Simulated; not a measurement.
# How long does r²SCAN take for Mg2Ga2O3?

The system is a periodic cell of composition Mg2Ga2O3. A run at the r²SCAN level (7 atoms, 12×6×6 k mesh) took 50 s, on 1 thread of an Intel Xeon 6975P-C (Granite Rapids). Every run below took under five minutes.

Cell: 7 atoms, edges of 2.951, 5.421 and 7.459 Å, angles of 110°, 90.1° and 105.9°, 15.31 Å³ per atom. Single points with forces and stress, run with an electronic-structure code. Settings: a 12×6×6 k mesh; no spin polarisation. Each run used 1 thread of an Intel Xeon 6975P-C (Granite Rapids).

| Method | Basis | Gap (eV) | Pressure (GPa) | Largest force (eV/Å) | Wall time | Notes |
| --- | --- | --- | --- | --- | --- | --- |
| PBE | PAW, 420 eV | none | 0.0 | 0.002 | 2.2 min | also bands on a path, DOS, Bader charges, populations and fields on a grid |
| r²SCAN | PAW, 500 eV | none | −3.7 | 0.449 | 50 s |  |

No cost ratio is given, since the runs differ in settings.

The r²SCAN run was launched with `dft run input.yaml --threads 1 --pin off --max-ram 2560MiB --backend cpu --events-out ev --progress --plain --runs-dir out`.

Each time is the wall time of a single run on a shared host, where other jobs can slow it. The times of the program are those of a development build of December 2026. The results hold for the settings shown, and need not be converged.
